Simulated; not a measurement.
How long does HSE06 take for BeGa63N64?

The system is a supercell of composition BeGa63N64 with a charge of −1 per cell. A relaxation of the atoms at the HSE06 level (128 atoms, 1×1×1 k mesh) took 23 min, on 8 threads of an Intel Xeon Platinum 8488C (Sapphire Rapids).

Starting cell: 128 atoms, edges of 12.760, 12.760 and 10.378 Å, angles of 90°, 90° and 120°, 11.43 Å³ per atom. Relaxation of the atoms, run with an electronic-structure code. Further output: field gradients. Settings: plane waves to 450 eV with PAW; a 1×1×1 k mesh; no spin polarisation. HSE06 took 23 min on 8 threads of an Intel Xeon Platinum 8488C (Sapphire Rapids). Result: gap 3.16 eV.

Starting cell: 128 atoms, edges of 12.760, 12.760 and 10.378 Å, angles of 90°, 90° and 120°, 11.43 Å³ per atom. Its atoms' positions may differ from those above. Relaxation of the atoms, run with an electronic-structure code. Further output: field gradients. Settings: plane waves to 450 eV with PAW; a 1×1×1 k mesh; no spin polarisation. PBE took 64 s on 8 threads of an Intel Xeon Platinum 8488C (Sapphire Rapids). Result: gap 1.87 eV.

The HSE06 run was launched with:
    dft run input.yaml --threads 8 --pin off --max-ram 22528MiB --backend cpu --events-out ev --progress --plain --runs-dir out

Times are wall-clock times, each measured once on a host shared with other jobs, which makes it rough. The program was a development build of December 2026, and later builds may differ in speed. Gaps lie between the cell's highest filled and lowest empty level on the k mesh. Results belong to these settings; their convergence is not shown here.
